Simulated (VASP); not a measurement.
# Mo3C2 at 3 levels of theory: results, times and hardware

The system is a crystal of composition Mo3C2. A relaxation of cell and atoms at the r²SCAN-D4 level (5 atoms, 10×10×4 k mesh) finished in 20 min in VASP, with 1 MPI rank on an AMD EPYC (Zen 5).

Starting cell: 5 atoms, space group P-3m1, edges of 3.044, 3.044 and 7.358 Å, angles of 90°, 90° and 120°, 11.81 Å³ per atom. Relaxations of cell and atoms, run with VASP 6.6.1. Settings: plane waves to 600 eV with PAW (C, Mo_sv); a 10×10×4 k mesh; no spin polarisation.

| Method | Relaxed volume (Å³/atom) | Gap (eV) | Wall time | Hardware |
| --- | --- | --- | --- | --- |
| LDA | 11.25 | none | 4.8 min | 1 MPI rank, Intel Xeon |
| PBEsol-D3(BJ) | 11.15 | none | 5.8 min | 1 MPI rank, Intel Xeon |
| r²SCAN-D4 | 11.55 | none | 20 min | 1 MPI rank, AMD EPYC (Zen 5) |

No ratio to LDA is drawn for r²SCAN-D4, since the runs differ in hardware. The cell relaxes to 11.55 Å³ per atom with r²SCAN-D4, against 11.25 with LDA. The time of r²SCAN-D4 includes a first step with PBE, which took 58 s.

Each step of the r²SCAN-D4 run was launched with `mpirun -np 1 vasp_std > vasp.out`.

Each time is the wall time of a single run on a host shared with other jobs, which makes it rough. The results hold for the settings shown, and need not be converged.
